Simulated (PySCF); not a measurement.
# How long does PBE0 take for CH10GeO2Si2?

CH10GeO2Si2 (SMILES CO[SiH2]O[SiH2][GeH3]) has 16 atoms, and is taken here as neutral and with spin multiplicity 1. A run at the PBE0/def2-SVP level (160 basis functions) took 14 s in PySCF, on 1 thread of an Intel Xeon Platinum 8259CL (Cascade Lake). Every run below took under five minutes.

Neighbour distances include: Ge–Si 2.33 Å, Si–O 1.61 to 1.63 Å, C–O 1.40 Å, Ge–H 1.50 to 1.52 Å. NMR calculation with field gradients, run with PySCF 2.14.0 (with in-house routines). Settings: pcSseg-1 (190 functions); density fitting; continuum solvent, dichloromethane. ωB97X-D took 60 s on 1 thread of an Intel Xeon Platinum 8259CL (Cascade Lake). Result: mean C shielding 138.7 ppm, mean H shielding 27.68 ppm, HOMO–LUMO gap 11.73 eV.

The geometry is the same as above. Single point, run with PySCF 2.14.0 (with in-house routines). Settings: def2-SVP (160 functions); density fitting; continuum solvent, dichloromethane. PBE0 took 14 s on 1 thread of an Intel Xeon Platinum 8259CL (Cascade Lake). Result: energy −2849.33373 hartree, HOMO–LUMO gap 8.27 eV, dipole 2.53 D.

Times are wall-clock times, each measured once on a shared host, where other jobs can slow it. Results belong to these settings; their convergence is not shown here.
